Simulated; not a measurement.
# CH4FGaO at 2 levels of theory: results, times and hardware

CH4FGaO has 8 atoms, and is taken here with a charge of +1 and with spin multiplicity 2. A run at the r²SCAN-D4/def2-SVP level (94 basis functions) took 2.4 s, on 2 threads of an Intel Xeon Platinum 8488C (Sapphire Rapids).

Neighbour distances: Ga–O 2.26 Å, C–F 1.36 Å, O–H 0.97 Å, C–H 1.07 Å. No bond of normal length joins CH2F and GaH2O, which come within 2.54 Å. Single points, run with an electronic-structure code. Settings: unrestricted. Each run used 2 threads of an Intel Xeon Platinum 8488C (Sapphire Rapids).
- r²SCAN-D4 (def2-SVP, 94 functions; no search from other starts): 2.4 s; energy −2139.61080 hartree
- HF (STO-3G, 37 functions): 3.9 s; energy −2112.33529 hartree

No ratio is drawn from the two times, since the runs differ in settings. ⟨S²⟩ of the unrestricted determinant reaches 1.77, against 0.75 for a pure spin state.

The r²SCAN-D4/def2-SVP run was launched with `dft run input.yaml --threads 2 --pin off --max-ram 4350MiB --events-out events.jsonl --progress --plain --runs-dir runs`.

Times are wall-clock times, each measured once on a shared host, where other jobs can slow it. The program was a development build of December 2026, and later builds may differ in speed. Unless noted, its times include a search for a lower state from other starts. The results hold for the settings shown, and need not be converged.
